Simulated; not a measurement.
# How long does HSE06 take for Al32O47Cl?

The system is a supercell of composition Al32O47Cl. A run at the HSE06 level (80 atoms, 1×1×1 k mesh) finished in 38 s, on one NVIDIA H100 GPU and 4 threads of an AMD EPYC 7R13 (Zen 3), building on an earlier run. Every run below took under a minute.

Cell: 80 atoms, edges of 10.361 Å, angles of 55.3°, 8.76 Å³ per atom. Single points with forces, run with an electronic-structure code. Settings: spin-polarised; total moment held. Each one ran with one NVIDIA H100 GPU and 4 threads of an AMD EPYC 7R13 (Zen 3).
- PBE (plane waves to 420 eV with PAW (an earlier set); 2×2×2 shifted mesh; started from an earlier run; also populations, field gradients and analysis of states): 23 s; no gap, largest force 0.065 eV/Å, net moment 1.00 μB
- r²SCAN (plane waves to 500 eV with PAW (an earlier set); 1×1×1 mesh): 5.5 s; gap 0.06 eV, largest force 0.162 eV/Å, net moment 1.00 μB
- HSE06 (plane waves to 420 eV with PAW (an earlier set); 1×1×1 mesh; started from an earlier run; also populations, field gradients and analysis of states): 38 s; gap 0.35 eV, largest force 0.186 eV/Å, net moment 1.00 μB

No ratio to PBE is drawn for r²SCAN or HSE06, since the runs differ in settings. At one k point in this cell, the results of HSE06 may be off.

Each time is the wall time of a single run on a host shared with other jobs, which makes it rough. Other jobs may have used the GPU too. The times of the program are those of a development build of December 2026. With spin, its times can include a search for a lower state. Gaps lie between the cell's highest filled and lowest empty level on the k mesh. The 1×1×1 mesh is coarse, and a denser one would cost more. Results belong to these settings; their convergence is not shown here.
